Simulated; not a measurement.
# How long does CCSD(T) take for C5H7NO2?

C5H7NO2 (SMILES COC1COC1C#N) has 15 atoms, and is taken here as neutral and with spin multiplicity 1. A run at the CCSD(T)/def2-SVP level (147 basis functions) took 1.7 min, on 2 threads of an Arm Neoverse V1. Every run below took under five minutes.

Neighbour distances: C–O 1.38 to 1.44 Å, C–N 1.16 Å, C–C 1.47 to 1.57 Å, C–H 1.10 to 1.11 Å. Single points, run with an electronic-structure code. Each run used 2 threads of an Arm Neoverse V1.
- MP2 (def2-TZVPP, 346 functions; 8 frozen orbitals): 25 s; energy −399.13892 hartree, correlation energy −1.46814 hartree
- CCSD(T) (def2-SVP, 147 functions; 8 frozen orbitals): 1.7 min; energy −398.49009 hartree, correlation energy −1.28157 hartree

No cost ratio is given, since the runs differ in settings.

Another geometry was used too. Neighbour distances: C–O 1.39 to 1.43 Å, C–N 1.14 Å, C–C 1.44 to 1.56 Å, C–H 1.09 to 1.10 Å. Single point, run with an electronic-structure code. Settings: def2-SVP (147 functions); no search from other starts. r²SCAN-D4 took 5.1 s on 2 threads of an Arm Neoverse V1. Result: energy −399.33563 hartree, HOMO–LUMO gap 5.69 eV.

The CCSD(T)/def2-SVP run was launched with `dft run input.yaml --threads 2 --pin off --max-ram 5220MiB --events-out events.jsonl --progress --plain --runs-dir runs`.

Times are wall-clock times, each measured once on a host shared with other jobs, which makes it rough. The program was a development build of December 2026, and later builds may differ in speed. Unless noted, its times include a search for a lower state from other starts. The results hold for the settings shown, and need not be converged.
